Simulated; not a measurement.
# Timings for Hf4: PBE, RPA@PBE and more

Hf4 has 4 atoms, and is taken here as neutral and with spin multiplicity 3, which need not be its ground state. A run at the RPA@PBE/def2-TZVP level (160 basis functions) needed 16 s, on 4 threads of an Arm Neoverse V1, building on an earlier run. Every run below took under five minutes.

Neighbour distances: Hf–Hf 2.75 to 2.93 Å. Single points, computed with an electronic-structure code. Settings: def2-TZVP (160 functions); unrestricted; no search from other starts; core potential; started from an earlier run. Hardware for each run: 4 threads of an Arm Neoverse V1.

| Method | Energy (hartree) | Correlation energy (hartree) | Wall time | Notes |
| --- | --- | --- | --- | --- |
| LDA | −191.41692 | – | 3.7 s |  |
| PBE-D4 | −191.92829 | – | 21 s |  |
| PBE0-D4 | −191.73985 | – | 38 s |  |
| r²SCANh-D4 | −191.79503 | – | 2.2 min |  |
| ωB97X-V | −191.58364 | – | 2.1 min |  |
| PBE-QIDH | −191.33609 | – | 25 s | no frozen orbitals |
| RPA@PBE | −191.16294 | −1.77810 | 16 s | no frozen orbitals |

No ratio to PBE-D4 is drawn for the higher levels, because of a start from an earlier run. ⟨S²⟩ of the unrestricted determinant reaches 3.97, against 2.00 for a pure spin state.

The RPA@PBE run was launched with `dft run in.yaml --threads 4 --pin off --events-out ev --progress --plain --max-ram 3916MiB`.

Each time is the wall time of a single run on a host shared with other jobs, which makes it rough. The times of the program are those of a development build of December 2026. Results belong to these settings; their convergence is not shown here.
